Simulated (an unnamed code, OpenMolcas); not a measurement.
# What CCSD(T) cost for CH2AlFO

CH2AlFO (SMILES F[CH]1[O][AlH]1) has 6 atoms, and is taken here as neutral and with spin multiplicity 1. A run at the CCSD(T)/def2-TZVPP level (163 basis functions) needed 33 s in the unnamed code, on 2 threads of an Arm Neoverse V1.

Neighbour distances include: Al–O 1.72 Å, Al–C 1.90 Å, C–F 1.37 Å, C–O 1.42 Å. Single points, run with the unnamed code. Each one ran with 2 threads of an Arm Neoverse V1.

| Method | Basis | Energy (hartree) | Correlation energy (hartree) | HOMO–LUMO gap (eV) | Dipole (D) | Wall time | Notes |
| --- | --- | --- | --- | --- | --- | --- | --- |
| LDA | def2-TZVPP (163 functions) | −454.29878 | – | 3.05 | – | 1.0 s |  |
| BLYP-D4 | def2-TZVPP (163 functions) | −456.85561 | – | 3.12 | – | 1.6 s |  |
| B97M-V | def2-TZVPP (163 functions) | −456.75458 | – | 3.50 | – | 9.0 s |  |
| r²SCAN-D4 | def2-TZVPP (163 functions) | −456.74481 | – | 3.63 | 3.13 | 4.4 s | also forces |
| HSE06-D4 | def2-TZVPP (163 functions) | −456.51997 | – | 4.32 | – | 2.4 s |  |
| PBE0-D4 | def2-TZVPP (163 functions) | −456.53536 | – | 5.09 | – | 2.2 s |  |
| ωB97X-V | def2-TZVPP (163 functions) | −456.75730 | – | 9.30 | – | 6.5 s |  |
| PBE-QIDH | def2-TZVPP (163 functions) | −456.41188 | – | – | – | 4.0 s | 8 frozen orbitals |
| MP2 | def2-QZVPP (301 functions) | −456.10504 | −0.78205 | – | – | 11 s | 8 frozen orbitals |
| RPA@PBE | def2-TZVPP (163 functions) | −456.38101 | −1.13139 | – | – | 3.9 s | 8 frozen orbitals |
| CCSD(T) | def2-TZVPP (163 functions) | −456.06947 | −0.76370 | – | – | 33 s | 8 frozen orbitals |

With matching settings and hardware, PBE-QIDH/def2-TZVPP took about 4.0 times as long as LDA/def2-TZVPP, RPA@PBE/def2-TZVPP about 3.9 times and CCSD(T)/def2-TZVPP about 33 times. No ratio to LDA/def2-TZVPP is drawn for r²SCAN-D4/def2-TZVPP or MP2/def2-QZVPP, since the runs differ in settings.

Another geometry was used too. Neighbour distances include: Al–O 1.66 Å, Al–C 1.92 Å, C–F 1.36 Å, C–O 1.57 Å. Single points, computed with OpenMolcas 26.06. Hardware for each run: 1 thread of an Arm Neoverse V1.

| Method | Basis | Energy (hartree) | HOMO–LUMO gap (eV) | Dipole (D) | Notes |
| --- | --- | --- | --- | --- | --- |
| PBE | cc-pVDZ (70 functions) | −456.39867 | 3.31 | 2.72 | also forces |
| r²SCAN | 6-311+G** (108 functions) | −456.70000 | 3.96 | 3.46 | also forces |
| HF | def2-SVP (70 functions) | −454.94029 | 11.49 | 4.18 | also forces |
| PBE0 | def2-SVP (70 functions) | −456.17312 | 5.51 | 3.28 | also forces |
| B2PLYP | def2-SVP (70 functions) | −456.20981 | – | – | 8 frozen orbitals |

The CCSD(T)/def2-TZVPP run was launched with `dft run in.yaml --threads 2 --pin off --events-out ev --progress --plain --max-ram 4352MiB`.

Each time is the wall time of a single run on a host shared with other jobs, which makes it rough. The unnamed code was a development build of December 2026, and later builds may differ in speed. Unless noted, its times include a search for a lower state from other starts. The results hold for the settings shown, and need not be converged.
